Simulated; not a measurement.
The cost of calculations on Be2Ag

The system is a crystal of composition Be2Ag. A relaxation of cell and atoms at the r²SCAN level (6 atoms, 10×10×10 k mesh) finished in 56 s, on 1 thread of an Arm Neoverse V1.

Starting cell: 6 atoms, space group Fd-3m, edges of 4.446 Å, angles of 60°, 10.35 Å³ per atom. Relaxations of cell and atoms, run with an electronic-structure code. Settings: no spin polarisation.

Method  Basis        k mesh    Relaxed volume (Å³/atom)  Gap (eV)  Wall time  Hardware                   Notes
PBE     PAW, 420 eV  6×6×6     10.96                     none      6.6 s      1 thread, Arm Neoverse V1
PBEsol  PAW, 420 eV  10×10×10  10.62                     none      16 s       1 thread, Arm Neoverse V2
r²SCAN  PAW, 500 eV  10×10×10  10.82                     none      56 s       1 thread, Arm Neoverse V1  also fields on a grid

No ratio to PBE is drawn for r²SCAN, since the runs differ in settings.

The r²SCAN run was launched with:
    dft run input.yaml --threads 1 --pin off --max-ram 2560MiB --backend cpu --events-out ev --progress --plain --runs-dir out

Times are wall-clock times, each measured once on a host shared with other jobs, which makes it rough. The times of the program are those of a development build of December 2026. Results belong to these settings; their convergence is not shown here.
